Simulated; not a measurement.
# The cost of calculations on C3H7AlOS

C3H7AlOS (SMILES [CH3][Al]([SH])[CH2]C=O) has 13 atoms, and is taken here as neutral and with spin multiplicity 1. A run at the CCSD(T)/def2-SVP level (127 basis functions) finished in 20 s, on 2 threads of an Arm Neoverse V1.

Neighbour distances include: Al–S 2.19 Å, Al–C 1.95 to 2.00 Å, C–O 1.21 Å, C–C 1.49 Å. Single points, run with an electronic-structure code. Hardware for each run: 2 threads of an Arm Neoverse V1.

| Method | Basis | Energy (hartree) | Correlation energy (hartree) | Wall time | Notes |
| --- | --- | --- | --- | --- | --- |
| MP2 | def2-TZVPP (306 functions) | −833.13530 | −0.99080 | 11 s | 14 frozen orbitals |
| CCSD(T) | def2-SVP (127 functions) | −832.57451 | −0.87453 | 20 s | 14 frozen orbitals |

No ratio is drawn from the two times, since the runs differ in settings.

The CCSD(T)/def2-SVP run was launched with `dft run input.yaml --threads 2 --pin off --max-ram 5220MiB --events-out events.jsonl --progress --plain --runs-dir runs`.

Times are wall-clock times, each measured once on a shared host, where other jobs can slow it. The times of the program are those of a development build of December 2026. Unless noted, its times include a search for a lower state from other starts. The results hold for the settings shown, and need not be converged.
